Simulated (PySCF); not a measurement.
# Timings for C6H9F3O2: mPW1PW91 and PBE0

C6H9F3O2 (SMILES COC(C)=CCOC(F)(F)F) has 20 atoms, and is taken here as neutral and with spin multiplicity 1. An NMR calculation at the PBE0/pcSseg-1 level (232 basis functions) needed 35 s in PySCF, on 2 threads of an Intel Xeon Platinum 8488C (Sapphire Rapids).

Neighbour distances: C–F 1.32 to 1.34 Å, C–O 1.33 to 1.45 Å, C–C 1.35 to 1.50 Å, C–H 1.09 to 1.10 Å. NMR calculations, computed with PySCF 2.14.0 (with in-house routines). Settings: density fitting. Each run used 2 threads of an Intel Xeon Platinum 8488C (Sapphire Rapids).

| Method | Basis | Mean C shielding (ppm) | Mean H shielding (ppm) | HOMO–LUMO gap (eV) | Wall time | Notes |
| --- | --- | --- | --- | --- | --- | --- |
| PBE0 | pcSseg-1 (232 functions) | 96.0 | 27.94 | 6.98 | 35 s | also field gradients and fields on a grid |
| mPW1PW91 | pcSseg-2 (522 functions) | 92.2 | 27.92 | 6.89 | 1.9 min |  |

No ratio is drawn from the two times, since the runs differ in settings.

Each time is the wall time of a single run on a shared host, where other jobs can slow it. Results belong to these settings; their convergence is not shown here.
